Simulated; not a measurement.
# Timings for C2H5AlGa: HF and r²SCAN

C2H5AlGa has 9 atoms, and is taken here as neutral and with spin multiplicity 2. A run at the r²SCAN-D4/def2-SVP level (103 basis functions) needed 3.6 s, on 2 threads of an Intel Xeon Platinum 8488C (Sapphire Rapids). Every run below took under ten seconds.

Neighbour distances include: Ga–Al 2.67 Å, Ga–C 2.04 Å, C–C 1.31 Å, Al–H 1.57 to 1.58 Å. Single points, computed with an electronic-structure code. Settings: unrestricted. Each run used 2 threads of an Intel Xeon Platinum 8488C (Sapphire Rapids).

| Method | Basis | Energy (hartree) | Wall time | Notes |
| --- | --- | --- | --- | --- |
| r²SCAN-D4 | def2-SVP (103 functions) | −2245.90925 | 3.6 s | no search from other starts |
| HF | STO-3G (42 functions) | −2217.57553 | 9.3 s |  |

No ratio is drawn from the two times, since the runs differ in settings. ⟨S²⟩ of the unrestricted determinant reaches 1.96, against 0.75 for a pure spin state.

The r²SCAN-D4/def2-SVP run was launched with `dft run input.yaml --threads 2 --pin off --max-ram 4350MiB --events-out events.jsonl --progress --plain --runs-dir runs`.

Each time is the wall time of a single run on a host shared with other jobs, which makes it rough. The times of the program are those of a development build of December 2026. Unless noted, its times include a search for a lower state from other starts. The results hold for the settings shown, and need not be converged.
